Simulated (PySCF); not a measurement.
# What PBE0 and HSE06 cost for C6H9N2O

C6H9N2O (SMILES COc1c[n+](C)ccn1) has 18 atoms, and is taken here with a charge of +1 and with spin multiplicity 1. An NMR calculation at the HSE06/6-31++G** level (216 basis functions) took 2.9 min in PySCF, on 1 thread of an Intel Xeon at 2.5 GHz. Every run below took under five minutes.

Neighbour distances: C–O 1.30 to 1.43 Å, C–N 1.32 to 1.44 Å, C–C 1.39 to 1.42 Å, C–H 1.08 to 1.09 Å. NMR calculations, run with PySCF 2.14.0 (with in-house routines). Settings: density fitting. Each run used 1 thread of an Intel Xeon at 2.5 GHz.

| Method | Basis | Mean C shielding (ppm) | Mean H shielding (ppm) | HOMO–LUMO gap (eV) | Wall time | Notes |
| --- | --- | --- | --- | --- | --- | --- |
| CAM-B3LYP | 3-21G (99 functions) | 104.8 | 26.98 | 7.29 | 38 s |  |
| HSE06 | 6-31++G** (216 functions) | 87.7 | 25.95 | 4.19 | 2.9 min |  |
| PBE0 | pcSseg-1 (198 functions) | 69.2 | 25.74 | 5.08 | 1.7 min | continuum solvent, chloroform |

No ratio to CAM-B3LYP/3-21G is drawn for HSE06/6-31++G** or PBE0/pcSseg-1, since the runs differ in settings.

Each time is the wall time of a single run on a shared host, where other jobs can slow it. The results hold for the settings shown, and need not be converged.
